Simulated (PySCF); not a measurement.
# C6H4N2 at 2 levels of theory: results, times and hardware

C6H4N2 (SMILES C#Cc1ccncn1) has 12 atoms, and is taken here as neutral and with spin multiplicity 1. A run at the B3LYP/def2-SVP level (132 basis functions) took 10 s in PySCF, on 1 thread of an Arm Neoverse N1. Every run below took under a minute.

Neighbour distances: C–N 1.32 to 1.33 Å, C–C 1.20 to 1.42 Å, C–H 1.05 to 1.08 Å. Single point, computed with PySCF 2.14.0 (with in-house routines). Settings: def2-SVP (132 functions); density fitting; continuum solvent, tetrahydrofuran. B3LYP took 10 s on 1 thread of an Arm Neoverse N1. Result: energy −340.22237 hartree, HOMO–LUMO gap 5.33 eV, dipole 2.96 D.

The geometry is the same as above. NMR calculation with field gradients, run with PySCF 2.14.0 (with in-house routines). Settings: pcSseg-1 (156 functions); density fitting; continuum solvent, tetrahydrofuran. KT3 took 24 s on 1 thread of an Arm Neoverse N1. Result: mean C shielding 63.3 ppm, mean H shielding 24.46 ppm, HOMO–LUMO gap 3.58 eV.

Each time is the wall time of a single run on a host shared with other jobs, which makes it rough. The results hold for the settings shown, and need not be converged.
